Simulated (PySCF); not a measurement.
What ωB97X-D and PBE0 cost for C7H13NSi

C7H13NSi (SMILES C=C(C)C=N[SiH2]C(=C)C) has 22 atoms, and is taken here as neutral and with spin multiplicity 1. An NMR calculation at the PBE0/pcSseg-1 level (225 basis functions) took 89 s in PySCF, on 1 thread of an Arm Neoverse N1.

Neighbour distances include: Si–N 1.75 Å, Si–C 1.88 Å, C–N 1.27 Å, C–C 1.34 to 1.50 Å. NMR calculations, run with PySCF 2.14.0 (with in-house routines). Settings: pcSseg-1 (225 functions); density fitting. Hardware for each run: 1 thread of an Arm Neoverse N1.

Method   Mean C shielding (ppm)  Mean H shielding (ppm)  HOMO–LUMO gap (eV)  Wall time  Notes
PBE0     68.3                    26.97                   5.67                89 s       continuum solvent, tetrahydrofuran
ωB97X-D  68.9                    27.21                   9.26                1.9 min

No ratio is drawn from the two times, since the runs differ in settings.

Each time is the wall time of a single run on a host shared with other jobs, which makes it rough. Results belong to these settings; their convergence is not shown here.
